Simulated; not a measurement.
Timings for CH2GaO: PBE0, CCSD(T) and more

CH2GaO (SMILES O[CH][Ga]) has 5 atoms, and is taken here as neutral and with spin multiplicity 2. A run at the CCSD(T)/def2-SVP level (70 basis functions) finished in 13 s, on 1 thread of an Arm Neoverse V1. Every run below took under a minute.

Neighbour distances: Ga–C 2.02 Å, C–O 1.35 Å, O–H 0.96 Å, C–H 1.11 Å. Single points, run with an electronic-structure code. Settings: unrestricted. Hardware for each run: 1 thread of an Arm Neoverse V1.

Method   Basis                       Energy (hartree)  Correlation energy (hartree)  Dipole (D)  Wall time  Notes
PBE0     def2-TZVPD (149 functions)  −2038.97501       –                             2.43        10 s       also forces
MP2      def2-TZVPP (138 functions)  −2037.70562       −0.58035                      –           10 s       11 frozen orbitals
CCSD(T)  def2-SVP (70 functions)     −2037.26127       −0.52417                      –           13 s       11 frozen orbitals

No ratio to PBE0/def2-TZVPD is drawn for MP2/def2-TZVPP or CCSD(T)/def2-SVP, since the runs differ in settings.

The CCSD(T)/def2-SVP run was launched with:
    dft run input.yaml --threads 1 --pin off --max-ram 2610MiB --events-out events.jsonl --progress --plain --runs-dir runs

Times are wall-clock times, each measured once on a host shared with other jobs, which makes it rough. The times of the program are those of a development build of December 2026. Unless noted, its times include a search for a lower state from other starts. The results hold for the settings shown, and need not be converged.
